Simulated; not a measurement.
# What HF and r²SCAN cost for AlGeH3F

AlGeH3F has 6 atoms, and is taken here as neutral and with spin multiplicity 2. A run at the r²SCAN-D4/def2-SVP level (79 basis functions) finished in 3.9 s, on 1 thread of an Intel Xeon Platinum 8259CL (Cascade Lake). Every run below took under ten seconds.

Neighbour distances: Al–Ge 2.52 Å, Al–F 1.65 Å, Al–H 1.54 to 1.73 Å. Single points, computed with an electronic-structure code. Settings: unrestricted. Hardware for each run: 1 thread of an Intel Xeon Platinum 8259CL (Cascade Lake).
- r²SCAN-D4 (def2-SVP, 79 functions; no search from other starts): 3.9 s; energy −2420.60983 hartree
- HF (STO-3G, 35 functions): 0.57 s; energy −2390.47174 hartree

No cost ratio is given, since the runs differ in settings.

The r²SCAN-D4/def2-SVP run was launched with `dft run input.yaml --threads 1 --pin off --max-ram 2610MiB --events-out events.jsonl --progress --plain --runs-dir runs`.

Times are wall-clock times, each measured once on a shared host, where other jobs can slow it. The program was a development build of December 2026, and later builds may differ in speed. Unless noted, its times include a search for a lower state from other starts. The results hold for the settings shown, and need not be converged.
